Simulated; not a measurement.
# Timings for C5H5NOS2: HF and r²SCAN

C5H5NOS2 (SMILES CSc1csnc1C=O) has 14 atoms, and is taken here as neutral and with spin multiplicity 1. A run at the r²SCAN-D4/def2-SVP level (159 basis functions) finished in 2.8 s, on 4 threads of an Arm Neoverse V1. Every run below took under ten seconds.

Neighbour distances include: N–S 1.61 Å, C–S 1.71 to 1.82 Å, C–O 1.21 Å, C–N 1.32 Å. Single points, computed with an electronic-structure code. Hardware for each run: 4 threads of an Arm Neoverse V1.

| Method | Basis | Energy (hartree) | Wall time | Notes |
| --- | --- | --- | --- | --- |
| r²SCAN-D4 | def2-SVP (159 functions) | −1119.15183 | 2.8 s | no search from other starts |
| HF | STO-3G (58 functions) | −1103.81948 | 0.32 s |  |

No ratio is drawn from the two times, since the runs differ in settings.

The r²SCAN-D4/def2-SVP run was launched with `dft run input.yaml --threads 4 --pin off --max-ram 7830MiB --events-out events.jsonl --progress --plain --runs-dir runs`.

Times are wall-clock times, each measured once on a host shared with other jobs, which makes it rough. The times of the program are those of a development build of December 2026. Unless noted, its times include a search for a lower state from other starts. The results hold for the settings shown, and need not be converged.
